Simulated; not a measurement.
# The cost of calculations on C2H6AlFO

C2H6AlFO (SMILES C[O][AlH][CH2]F) has 11 atoms, and is taken here as neutral and with spin multiplicity 1. A run at the CCSD(T)/def2-TZVPP level (250 basis functions) needed 3.8 min, on 4 threads of an Arm Neoverse N1. Every run below took under five minutes.

Neighbour distances include: Al–O 1.68 Å, Al–C 1.98 Å, C–F 1.40 Å, C–O 1.40 Å. Single points, run with an electronic-structure code. Each one ran with 4 threads of an Arm Neoverse N1.

| Method | Basis | Energy (hartree) | Correlation energy (hartree) | HOMO–LUMO gap (eV) | Dipole (D) | Wall time | Notes |
| --- | --- | --- | --- | --- | --- | --- | --- |
| PBE-D4 | def2-TZVPP (250 functions) | −497.03459 | – | 4.66 | 0.58 | 3.4 s | also forces |
| r²SCAN-D4 | def2-TZVPP (250 functions) | −497.29929 | – | 5.32 | 0.63 | 7.0 s | also forces |
| PBE0-D4 | def2-TZVPP (250 functions) | −497.06828 | – | 6.88 | – | 4.3 s |  |
| ωB97M-V | def2-TZVPP (250 functions) | −497.34476 | – | 10.72 | 0.70 | 16 s | also forces |
| ωB97X-V | def2-TZVPP (250 functions) | −497.33312 | – | 11.16 | – | 12 s |  |
| B2PLYP | def2-TZVPP (250 functions) | −497.16291 | – | – | – | 8.0 s | 9 frozen orbitals |
| MP2 | def2-QZVPP (478 functions) | −496.58786 | −0.98093 | – | – | 31 s | 9 frozen orbitals |
| CCSD(T) | def2-TZVPP (250 functions) | −496.56511 | −0.97750 | – | – | 3.8 min | 9 frozen orbitals |

On like hardware and at like settings, r²SCAN-D4/def2-TZVPP took about 2.1 times as long as PBE-D4/def2-TZVPP, and ωB97M-V/def2-TZVPP about 4.7 times. No ratio to PBE-D4/def2-TZVPP is drawn for the other higher levels, since the runs differ in settings.

The CCSD(T)/def2-TZVPP run was launched with `dft run in.yaml --threads 4 --pin off --events-out ev --progress --plain --max-ram 10444MiB`.

Each time is the wall time of a single run on a host shared with other jobs, which makes it rough. The times of the program are those of a development build of December 2026. Unless noted, its times include a search for a lower state from other starts. Results belong to these settings; their convergence is not shown here.
